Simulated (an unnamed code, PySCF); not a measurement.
# How long does CCSD(T) take for C4H9N?

C4H9N (SMILES C=CN(C)C) has 14 atoms, and is taken here as neutral and with spin multiplicity 1. A run at the CCSD(T)/def2-TZVPP level (281 basis functions) took 3.6 min in the unnamed code, on 4 threads of an Arm Neoverse V1. Every run below took under five minutes.

Neighbour distances: C–N 1.37 to 1.44 Å, C–C 1.34 Å, C–H 1.08 to 1.10 Å. Single points, run with the unnamed code. Each one ran with 4 threads of an Arm Neoverse V1.

| Method | Basis | Energy (hartree) | Correlation energy (hartree) | HOMO–LUMO gap (eV) | Dipole (D) | Wall time | Notes |
| --- | --- | --- | --- | --- | --- | --- | --- |
| LDA | def2-TZVPP (281 functions) | −210.70022 | – | 4.50 | – | 1.4 s |  |
| revPBE-D4 | def2-TZVPP (281 functions) | −212.60926 | – | 4.60 | – | 2.3 s |  |
| B97M-V | def2-TZVPP (281 functions) | −212.63557 | – | 5.06 | – | 9.5 s |  |
| r²SCAN-D4 | def2-TZVPP (281 functions) | −212.51188 | – | 5.02 | 1.65 | 4.9 s | also forces |
| HSE06-D4 | def2-TZVPP (281 functions) | −212.37534 | – | 5.84 | – | 3.3 s |  |
| PBE0-D4 | def2-TZVPP (281 functions) | −212.38873 | – | 6.61 | – | 2.8 s |  |
| r²SCAN0-D4 | def2-TZVPP (281 functions) | −212.49062 | – | 6.93 | – | 4.8 s |  |
| B2PLYP | def2-TZVPP (281 functions) | −212.44593 | – | – | – | 6.5 s | 5 frozen orbitals |
| MP2 | def2-QZVPP (555 functions) | −212.16523 | −0.95054 | – | – | 30 s | 5 frozen orbitals |
| RPA@PBE | def2-TZVPP (281 functions) | −212.63501 | −1.48077 | – | – | 6.0 s | 5 frozen orbitals |
| CCSD(T) | def2-TZVPP (281 functions) | −212.18264 | −0.97812 | – | – | 3.6 min | 5 frozen orbitals |

On like hardware and at like settings, B2PLYP/def2-TZVPP took about 4.5 times as long as LDA/def2-TZVPP, RPA@PBE/def2-TZVPP about 4.1 times and CCSD(T)/def2-TZVPP about 150 times. No ratio to LDA/def2-TZVPP is drawn for r²SCAN-D4/def2-TZVPP or MP2/def2-QZVPP, since the runs differ in settings.

Another geometry was used too. Neighbour distances: C–N 1.38 to 1.44 Å, C–C 1.33 Å, C–H 1.07 to 1.10 Å. NMR calculations, run with PySCF 2.14.0 (with in-house routines). Settings: pcSseg-1 (130 functions); density fitting. Each one ran with 1 thread of an Arm Neoverse V1.

| Method | Mean C shielding (ppm) | Mean H shielding (ppm) | HOMO–LUMO gap (eV) |
| --- | --- | --- | --- |
| KT3 | 111.3 | 28.55 | 4.74 |
| BHandHLYP | 106.4 | 28.67 | 8.65 |

The CCSD(T)/def2-TZVPP run was launched with `dft run in.yaml --threads 4 --pin off --events-out ev --progress --plain --max-ram 10444MiB`.

Each time is the wall time of a single run on a host shared with other jobs, which makes it rough. The times of the unnamed code are those of a development build of December 2026. Unless noted, its times include a search for a lower state from other starts. Results belong to these settings; their convergence is not shown here.
